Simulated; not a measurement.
# How long does r²SCAN take for C4H7FSi?

C4H7FSi (SMILES C=C([SiH3])C=CF) has 13 atoms, and is taken here as neutral and with spin multiplicity 1. A run at the r²SCAN-D4/def2-SVP level (123 basis functions) finished in 2.4 s, on 2 threads of an AMD EPYC 7R43 (Zen 3). Every run below took under ten seconds.

Neighbour distances include: Si–C 1.90 Å, C–F 1.35 Å, C–C 1.33 to 1.45 Å, Si–H 1.46 to 1.47 Å. Single points, run with an electronic-structure code. Each run used 2 threads of an AMD EPYC 7R43 (Zen 3).

| Method | Basis | Energy (hartree) | HOMO–LUMO gap (eV) | Wall time | Notes |
| --- | --- | --- | --- | --- | --- |
| r²SCAN-D4 | def2-SVP (123 functions) | −545.46690 | 4.29 | 2.4 s | no search from other starts |
| HF | STO-3G (41 functions) | −537.25924 | – | 0.30 s |  |

No cost ratio is given, since the runs differ in settings.

The r²SCAN-D4/def2-SVP run was launched with `dft run input.yaml --threads 2 --pin off --max-ram 5220MiB --events-out events.jsonl --progress --plain --runs-dir runs`.

Times are wall-clock times, each measured once on a shared host, where other jobs can slow it. The times of the program are those of a development build of December 2026. Unless noted, its times include a search for a lower state from other starts. Results belong to these settings; their convergence is not shown here.
